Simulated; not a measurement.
# RbMnF4 at 2 levels of theory: results, times and hardware

The system is a crystal of composition RbMnF4. A run at the r²SCAN level (6 atoms, 6×6×10 k mesh) needed 4.6 min, on 1 thread of an Intel Xeon at 2.5 GHz (Skylake/Cascade Lake).

Cell: 6 atoms, space group Cmmm, edges of 5.733, 5.733 and 3.311 Å, angles of 90°, 90° and 90.9°, 18.14 Å³ per atom. Single points with forces, stress and populations, computed with an electronic-structure code. Settings: a 6×6×10 k mesh; spin-polarised. Each one ran with 1 thread of an Intel Xeon at 2.5 GHz (Skylake/Cascade Lake).

| Method | Basis | Gap (eV) | Pressure (GPa) | Largest force (eV/Å) | Net moment (μB) | Wall time | Notes |
| --- | --- | --- | --- | --- | --- | --- | --- |
| PBE | PAW, 420 eV | 0.52 | 0.0 | 0.001 | 4.00 | 6.3 min | also bands on a path, DOS, Bader charges and fields on a grid |
| r²SCAN | PAW, 500 eV | 1.11 | −2.5 | 0.270 | 4.00 | 4.6 min |  |

No ratio is drawn from the two times, since the runs differ in settings.

The r²SCAN run was launched with `dft run input.yaml --threads 1 --pin off --max-ram 2560MiB --backend cpu --events-out ev --progress --plain --runs-dir out`.

Each time is the wall time of a single run on a host shared with other jobs, which makes it rough. The times of the program are those of a development build of December 2026. With spin, its times can include a search for a lower state. Gaps are read on the k mesh, which can miss the band edges. Some runs may not have reached the lowest state. Results belong to these settings; their convergence is not shown here.
